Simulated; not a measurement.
# What HF and r²SCAN cost for C2H5AlO

C2H5AlO (SMILES C[CH][O][AlH+]) has 9 atoms, and is taken here with a charge of +1 and with spin multiplicity 2. A run at the r²SCAN-D4/def2-SVP level (85 basis functions) needed 2.3 s, on 2 threads of an Arm Neoverse V1.

Neighbour distances include: Al–O 1.70 Å, C–O 1.30 Å, C–C 1.45 Å, Al–H 1.54 Å. Single points, run with an electronic-structure code. Settings: unrestricted. Hardware for each run: 2 threads of an Arm Neoverse V1.

| Method | Basis | Energy (hartree) | Wall time | Notes |
| --- | --- | --- | --- | --- |
| r²SCAN-D4 | def2-SVP (85 functions) | −396.26436 | 2.3 s | no search from other starts |
| HF | STO-3G (29 functions) | −390.37795 | 0.20 s |  |

No ratio is drawn from the two times, since the runs differ in settings.

The r²SCAN-D4/def2-SVP run was launched with `dft run input.yaml --threads 2 --pin off --max-ram 4350MiB --events-out events.jsonl --progress --plain --runs-dir runs`.

Each time is the wall time of a single run on a shared host, where other jobs can slow it. The program was a development build of December 2026, and later builds may differ in speed. Unless noted, its times include a search for a lower state from other starts. Results belong to these settings; their convergence is not shown here.
